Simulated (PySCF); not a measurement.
# C7H9FO at 2 levels of theory: results, times and hardware

C7H9FO (SMILES O=CC12CCC1CC2F) has 18 atoms, and is taken here as neutral and with spin multiplicity 1. An NMR calculation at the PBE0/pcSseg-1 level (198 basis functions) took 36 s in PySCF, on 1 thread of an Arm Neoverse V1. Every run below took under a minute.

Neighbour distances: C–F 1.37 Å, C–O 1.20 Å, C–C 1.49 to 1.57 Å, C–H 1.09 to 1.11 Å. NMR calculations, computed with PySCF 2.14.0 (with in-house routines). Settings: density fitting. Hardware for each run: 1 thread of an Arm Neoverse V1.
- LDA (pcseg-1, 171 functions): 29 s; mean C shielding 123.0 ppm, mean H shielding 27.70 ppm, HOMO–LUMO gap 3.58 eV
- PBE0 (pcSseg-1, 198 functions; also field gradients): 36 s; mean C shielding 119.7 ppm, mean H shielding 28.13 ppm, HOMO–LUMO gap 6.43 eV

No ratio is drawn from the two times, since the runs differ in settings.

Each time is the wall time of a single run on a shared host, where other jobs can slow it. The results hold for the settings shown, and need not be converged.
